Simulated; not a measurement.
How long does PBE0 take for C3H7In?

C3H7In has 11 atoms, and is taken here as neutral and with spin multiplicity 3, which need not be its ground state. A run at the PBE0-D3(BJ)/def2-TZVPD level (230 basis functions) finished in 7.5 s, on 4 threads of an Arm Neoverse V1. Every run below took under a minute.

Neighbour distances: In–C 2.21 to 2.54 Å, C–C 1.35 to 1.47 Å, In–H 1.72 Å, C–H 1.08 to 1.09 Å. Single point, computed with an electronic-structure code. Settings: def2-TZVPD (230 functions); unrestricted; no search from other starts; scalar-relativistic; core potential. BLYP-D3(BJ)-ATM took 13 s on 4 threads of an Arm Neoverse V1. Result: energy −308.47173 hartree.

Another geometry was used too. Neighbour distances: In–C 2.34 to 2.47 Å, C–C 1.40 Å, In–H 1.56 to 1.79 Å, C–H 0.84 to 1.26 Å. The geometry need not be a minimum. Single point, computed with an electronic-structure code. Settings: def2-TZVPD (230 functions); unrestricted; core potential. PBE0-D3(BJ) took 7.5 s on 4 threads of an Arm Neoverse V1. Result: energy −308.29310 hartree.

The PBE0-D3(BJ) run was launched with:
    dft run in.yaml --threads 4 --pin off --events-out ev --progress --plain --max-ram 10444MiB

Times are wall-clock times, each measured once on a host shared with other jobs, which makes it rough. The times of the program are those of a development build of December 2026. Unless noted, its times include a search for a lower state from other starts. Results belong to these settings; their convergence is not shown here.
